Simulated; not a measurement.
# Timings for WTe2: PBE, PBE0 and more

WTe2 has 3 atoms, and is taken here with a charge of −1 and with spin multiplicity 2. A run at the PBE0-D4/def2-TZVPD level (161 basis functions) took 14 s, on 2 threads of an AMD EPYC 9R14 (Zen 4), building on an earlier run. Every run below took under a minute.

Neighbour distances: W–Te 2.41 Å. Single points, run with an electronic-structure code. Settings: def2-TZVPD (161 functions); unrestricted; no search from other starts; core potential; started from an earlier run. Each run used 2 threads of an AMD EPYC 9R14 (Zen 4).

| Method | Energy (hartree) | Wall time |
| --- | --- | --- |
| PBE-D4 | −603.26334 | 8.5 s |
| r²SCAN-D4 | −603.47880 | 19 s |
| PBE0-D4 | −603.23994 | 14 s |

No ratio to PBE-D4 is drawn for r²SCAN-D4 or PBE0-D4, because of a start from an earlier run. The highest filled level lies above zero in at least one run, where the extra charge is then held only by the finite basis. ⟨S²⟩ of the unrestricted determinant reaches 1.56, against 0.75 for a pure spin state.

The PBE0-D4 run was launched with `dft run in.yaml --threads 2 --pin off --events-out ev --progress --plain --max-ram 4352MiB`.

Each time is the wall time of a single run on a host shared with other jobs, which makes it rough. The program was a development build of December 2026, and later builds may differ in speed. Results belong to these settings; their convergence is not shown here.
